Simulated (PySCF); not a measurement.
# Timings for C4H14BN2O: BP86, CAM-B3LYP and more

C4H14BN2O (SMILES CN(C)[BH-](O)N(C)C) has 22 atoms, and is taken here with a charge of −1 and with spin multiplicity 1. A run at the CAM-B3LYP-D3(BJ)/ma-def2-SVP level (214 basis functions) took 16 s in PySCF, on 1 thread of an Arm Neoverse V2. Every run below took under a minute.

Neighbour distances include: C–N 1.43 Å, B–O 1.49 Å, B–N 1.55 Å, O–H 0.96 Å. Single points, computed with PySCF 2.14.0 (with in-house routines). Settings: ma-def2-SVP (214 functions); density fitting. Hardware for each run: 1 thread of an Arm Neoverse V2.

| Method | Energy (hartree) | HOMO–LUMO gap (eV) | Wall time |
| --- | --- | --- | --- |
| BP86 | −370.25754 | 3.03 | 32 s |
| CAM-B3LYP-D3(BJ) | −370.09076 | 6.32 | 16 s |
| ωB97X-D3(BJ) | −370.44114 | 8.03 | 15 s |

No ratio to BP86 is drawn for CAM-B3LYP-D3(BJ) or ωB97X-D3(BJ), since the runs differ in settings. The highest filled level lies above zero in at least one run, where the extra charge is then held only by the finite basis.

Times are wall-clock times, each measured once on a host shared with other jobs, which makes it rough. Results belong to these settings; their convergence is not shown here.
